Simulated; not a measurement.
# The cost of calculations on TaBO

TaBO has 3 atoms, and is taken here as neutral and with spin multiplicity 3, which need not be its ground state. A run at the B2PLYP/def2-TZVPPD level needed 59 s, on 4 threads of an Intel Xeon at 2.5 GHz (Skylake/Cascade Lake).

Neighbour distances: Ta–B 2.25 Å, B–O 1.23 Å. Single points, run with an electronic-structure code. Settings: def2-TZVPPD; unrestricted; core potential. Each one ran with 4 threads of an Intel Xeon at 2.5 GHz (Skylake/Cascade Lake).
- PBE-D4: 52 s; energy −156.92956 hartree
- r²SCAN-D4: 1.7 min; energy −156.99145 hartree
- B3LYP-D4: 74 s; energy −157.04332 hartree
- PBE0-D4: 39 s; energy −156.88569 hartree
- ωB97M-V: 2.4 min; energy −156.90051 hartree
- B2PLYP (2 frozen orbitals): 59 s; energy −156.82911 hartree

No ratio to PBE-D4 is drawn for the higher levels, because of searches for a lower state. ⟨S²⟩ of the unrestricted determinant reaches 2.88, against 2.00 for a pure spin state.

The B2PLYP run was launched with `dft run input.yaml --threads 4 --pin off --max-ram 10240MiB --backend cpu --events-out ev --progress --plain --runs-dir out`.

Each time is the wall time of a single run on a shared host, where other jobs can slow it. The program was a development build of December 2026, and later builds may differ in speed. Unless noted, its times include a search for a lower state from other starts. Results belong to these settings; their convergence is not shown here.
